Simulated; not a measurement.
# Timings for C2H5FSn: B3LYP5 and PBE0

C2H5FSn has 9 atoms, and is taken here with a charge of +1 and with spin multiplicity 2. A run at the PBE0/def2-TZVPD level (215 basis functions) finished in 10 s, on 2 threads of an Arm Neoverse V2.

Neighbour distances: Sn–F 1.97 Å, Sn–C 2.20 Å, C–C 1.52 Å, C–H 1.10 to 1.11 Å. Single point, run with an electronic-structure code. Settings: def2-TZVPD (215 functions); unrestricted; core potential. PBE0 took 10 s on 2 threads of an Arm Neoverse V2. Result: energy −392.97320 hartree.

Another geometry was used too. Neighbour distances: Sn–F 1.96 Å, Sn–C 2.16 Å, C–C 1.55 Å, C–H 1.04 to 1.17 Å. The geometry need not be a minimum. Single point, computed with an electronic-structure code. Settings: def2-SVPD (135 functions); unrestricted; core potential. B3LYP5 took 1.6 s on 4 threads of an Arm Neoverse V1. Result: energy −392.84921 hartree.

The PBE0/def2-TZVPD run was launched with `dft run input.yaml --threads 2 --pin off --max-ram 5220MiB --events-out events.jsonl --progress --plain --runs-dir runs`.

Each time is the wall time of a single run on a host shared with other jobs, which makes it rough. The times of the program are those of a development build of December 2026. Unless noted, its times include a search for a lower state from other starts. Results belong to these settings; their convergence is not shown here.
